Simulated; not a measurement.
# C3H8GaN at 8 levels of theory: results, times and hardware

C3H8GaN has 13 atoms, and is taken here as neutral and with spin multiplicity 1. A run at the CCSD(T)/def2-TZVPP level (284 basis functions) finished in 6.5 s, on one NVIDIA H100 GPU and 2 threads of an AMD EPYC 7R13 (Zen 3). Every run below took under ten seconds.

Neighbour distances include: Ga–N 2.37 Å, Ga–C 2.08 Å, C–N 1.26 Å, C–C 1.53 Å. Single points, run with an electronic-structure code. Each run used one NVIDIA H100 GPU and 2 threads of an AMD EPYC 7R13 (Zen 3).

| Method | Basis | Energy (hartree) | Correlation energy (hartree) | HOMO–LUMO gap (eV) | Dipole (D) | Wall time | Notes |
| --- | --- | --- | --- | --- | --- | --- | --- |
| PBE-D4 | def2-TZVPP (284 functions) | −2098.24593 | – | 1.25 | 3.74 | 6.0 s | also forces |
| r²SCAN-D4 | def2-TZVPP (284 functions) | −2098.64134 | – | 1.52 | 4.06 | 6.0 s | also forces |
| B3LYP-D4 | def2-TZVPP (284 functions) | −2098.84101 | – | 2.66 | 4.16 | 5.5 s | also forces |
| PBE0-D4 | def2-TZVPP (284 functions) | −2098.29989 | – | 3.03 | – | 4.9 s |  |
| ωB97X-V | def2-TZVPP (284 functions) | −2098.52594 | – | 7.32 | – | 5.5 s |  |
| B2PLYP | def2-TZVPP (284 functions) | −2098.23849 | – | – | – | 6.0 s | 13 frozen orbitals |
| MP2 | def2-QZVPP (557 functions) | −2097.26244 | −1.23622 | – | – | 8.0 s | 13 frozen orbitals |
| CCSD(T) | def2-TZVPP (284 functions) | −2097.00191 | −1.02382 | – | – | 6.5 s | 13 frozen orbitals |

No ratio to PBE-D4/def2-TZVPP is drawn for the higher levels, because of different settings or a GPU on a shared host.

The CCSD(T)/def2-TZVPP run was launched with `dft run in.yaml --threads 2 --pin off --events-out ev --progress --plain --max-ram 32768MiB --backend cuda --devices 0, --max-vram 18GiB`.

Each time is the wall time of a single run on a host shared with other jobs, which makes it rough. Other jobs may have used the GPU too. The program was a development build of December 2026, and later builds may differ in speed. Unless noted, its times include a search for a lower state from other starts. The results hold for the settings shown, and need not be converged.
